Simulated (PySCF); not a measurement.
# Timings for C7H7N: ωB97X-D and PBE0

C7H7N (SMILES N#CC1=CC=CCC1) has 15 atoms, and is taken here as neutral and with spin multiplicity 1. An NMR calculation at the PBE0/pcSseg-1 level (171 basis functions) finished in 18 s in PySCF, on 1 thread of an Intel Xeon Platinum 8581C (Emerald Rapids).

Neighbour distances: C–N 1.16 Å, C–C 1.35 to 1.52 Å, C–H 1.09 to 1.11 Å. TDDFT calculation with polarisability, computed with PySCF 2.14.0 (with in-house routines). Settings: def2-SVPD (216 functions); density fitting; continuum solvent, dichloromethane. ωB97X-D (6 singlets) took 29 s on 1 thread of an Intel Xeon Platinum 8581C (Emerald Rapids). Result: lowest singlet excitation 4.21 eV, HOMO–LUMO gap 8.22 eV.

The geometry is the same as above. NMR calculation, computed with PySCF 2.14.0 (with in-house routines). Settings: pcSseg-1 (171 functions); density fitting; continuum solvent, dichloromethane. PBE0 took 18 s on 1 thread of an Intel Xeon Platinum 8581C (Emerald Rapids). Result: mean C shielding 81.8 ppm, mean H shielding 27.04 ppm, HOMO–LUMO gap 4.78 eV.

Each time is the wall time of a single run on a host shared with other jobs, which makes it rough. Results belong to these settings; their convergence is not shown here.
